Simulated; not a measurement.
# What PBE and r²SCAN cost for Ta2NbN3

The system is a crystal of composition Ta2NbN3. A run at the r²SCAN level (6 atoms, 6×6×10 k mesh) finished in 13 s, on 1 thread of an Intel Xeon Platinum 8488C (Sapphire Rapids). Every run below took under five minutes.

Cell: 6 atoms, space group P-62m, edges of 5.228, 5.228 and 2.919 Å, angles of 90°, 90° and 120°, 11.51 Å³ per atom. Single points with forces and stress, run with an electronic-structure code. Settings: a 6×6×10 k mesh; no spin polarisation. Each run used 1 thread of an Intel Xeon Platinum 8488C (Sapphire Rapids).
- PBE (plane waves to 420 eV with PAW; also bands on a path, DOS, Bader charges, populations and fields on a grid): 89 s; no gap, pressure 0.0 GPa, largest force 0.005 eV/Å
- r²SCAN (plane waves to 500 eV with PAW): 13 s; no gap, pressure −4.0 GPa, largest force 0.008 eV/Å

No ratio is drawn from the two times, since the runs differ in settings.

The r²SCAN run was launched with `dft run input.yaml --threads 1 --pin off --max-ram 2560MiB --backend cpu --events-out ev --progress --plain --runs-dir out`.

Each time is the wall time of a single run on a host shared with other jobs, which makes it rough. The program was a development build of December 2026, and later builds may differ in speed. The results hold for the settings shown, and need not be converged.
